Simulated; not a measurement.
# Timings for WH5O2F: PBE and r²SCANh

WH5O2F has 9 atoms, and is taken here as neutral and with spin multiplicity 1. A geometry optimisation at the r²SCANh-D4/def2-SVP level (99 basis functions) took 61 s, on 2 threads of an Intel Xeon 6975P-C (Granite Rapids). Every run below took under five minutes.

Neighbour distances at the start: W–F 1.85 Å, W–O 1.94 Å, W–H 1.72 Å, O–H 1.01 Å. Geometry optimisations, run with an electronic-structure code. Settings: def2-SVP (99 functions); core potential.

| Method | Energy (hartree) | Dipole (D) | Wall time | Hardware |
| --- | --- | --- | --- | --- |
| PBE | −320.05058 | 2.99 | 79 s | 1 thread, Intel Xeon Platinum 8488C (Sapphire Rapids) |
| r²SCANh-D4 | −320.13621 | 3.14 | 61 s | 2 threads, Intel Xeon 6975P-C (Granite Rapids) |

No cost ratio is given, since the runs differ in hardware.

The r²SCANh-D4 run was launched with `dft run input.yaml --threads 2 --pin off --max-ram 3072MiB --backend cpu --events-out ev --progress --plain --runs-dir out`.

Each time is the wall time of a single run on a shared host, where other jobs can slow it. The times of the program are those of a development build of December 2026. Unless noted, its times include a search for a lower state from other starts. Results belong to these settings; their convergence is not shown here.
